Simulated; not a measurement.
# AlSiH2S at 2 levels of theory: results, times and hardware

AlSiH2S (SMILES [SiH][AlH][S-]) has 5 atoms, and is taken here with a charge of −1 and with spin multiplicity 3, which need not be its ground state. A run at the r²SCAN-D4/def2-SVPD level (91 basis functions) finished in 4.2 s, on 1 thread of an Arm Neoverse V2. Every run below took under ten seconds.

Neighbour distances: Al–S 2.11 Å, Al–Si 2.37 Å, Si–H 1.52 Å, Al–H 1.61 Å. Single points, run with an electronic-structure code. Settings: unrestricted. Each run used 1 thread of an Arm Neoverse V2.
- r²SCAN-D4 (def2-SVPD, 91 functions; no search from other starts): 4.2 s; energy −930.98828 hartree
- HF (STO-3G, 29 functions): 0.34 s; energy −918.70380 hartree

No cost ratio is given, since the runs differ in settings.

The r²SCAN-D4/def2-SVPD run was launched with `dft run input.yaml --threads 1 --pin off --max-ram 2610MiB --events-out events.jsonl --progress --plain --runs-dir runs`.

Each time is the wall time of a single run on a host shared with other jobs, which makes it rough. The times of the program are those of a development build of December 2026. Unless noted, its times include a search for a lower state from other starts. Results belong to these settings; their convergence is not shown here.
